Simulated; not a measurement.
# How long does PBE0 take for B11?

B11 has 11 atoms, and is taken here with a charge of −1 and with spin multiplicity 1. A run at the PBE0-D4/def2-TZVP level (341 basis functions) needed 13 s, on 4 threads of an Arm Neoverse V1. Every run below took under a minute.

Neighbour distances: B–B 1.59 to 1.97 Å. Single points, computed with an electronic-structure code. Settings: def2-TZVP (341 functions); no search from other starts. Each one ran with 4 threads of an Arm Neoverse V1.

| Method | Energy (hartree) | HOMO–LUMO gap (eV) | Wall time | Notes |
| --- | --- | --- | --- | --- |
| LDA | −270.23886 | 0.71 | 5.0 s | started from an earlier run |
| PBE-D4 | −272.81835 | 0.75 | 7.0 s | started from an earlier run |
| PBE0-D4 | −272.84432 | 2.10 | 13 s |  |

No ratio to PBE-D4 is drawn for PBE0-D4, since the runs differ in settings.

The PBE0-D4 run was launched with `dft run in.yaml --threads 4 --pin off --events-out ev --progress --plain --max-ram 6963MiB`.

Each time is the wall time of a single run on a host shared with other jobs, which makes it rough. The times of the program are those of a development build of December 2026. The results hold for the settings shown, and need not be converged.
